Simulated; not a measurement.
The cost of calculations on CoNiTe2

The system is a crystal of composition CoNiTe2. A run at the r²SCAN level (4 atoms, 12×12×8 k mesh) needed 27 s, on 1 thread of an Intel Xeon Platinum 8581C (Emerald Rapids). Every run below took under a minute.

Cell: 4 atoms, space group P-3m1, edges of 3.953, 3.953 and 5.285 Å, angles of 90°, 90° and 120°, 17.88 Å³ per atom. Single points with forces and stress, run with an electronic-structure code.

Method  Basis        k mesh   Gap (eV)  Pressure (GPa)  Largest force (eV/Å)  Wall time  Hardware                                              Notes
LDA     PAW, 420 eV  9×9×5    none      −7.5            0.035                 8.2 s      2 threads, Intel Xeon 6975P-C (Granite Rapids)        spin-polarised
PBE     PAW, 420 eV  12×12×8  none      1.3             0.022                 16 s       1 thread, Intel Xeon Platinum 8581C (Emerald Rapids)  no spin polarisation; also populations
r²SCAN  PAW, 500 eV  12×12×8  none      −0.7            0.024                 27 s       1 thread, Intel Xeon Platinum 8581C (Emerald Rapids)  no spin polarisation

No ratio to PBE is drawn for r²SCAN, since the runs differ in settings.

The r²SCAN run was launched with:
    dft run input.yaml --threads 1 --pin off --max-ram 2560MiB --backend cpu --events-out ev --progress --plain --runs-dir out

Each time is the wall time of a single run on a shared host, where other jobs can slow it. The program was a development build of December 2026, and later builds may differ in speed. Some runs may not have reached the lowest state. The results hold for the settings shown, and need not be converged.
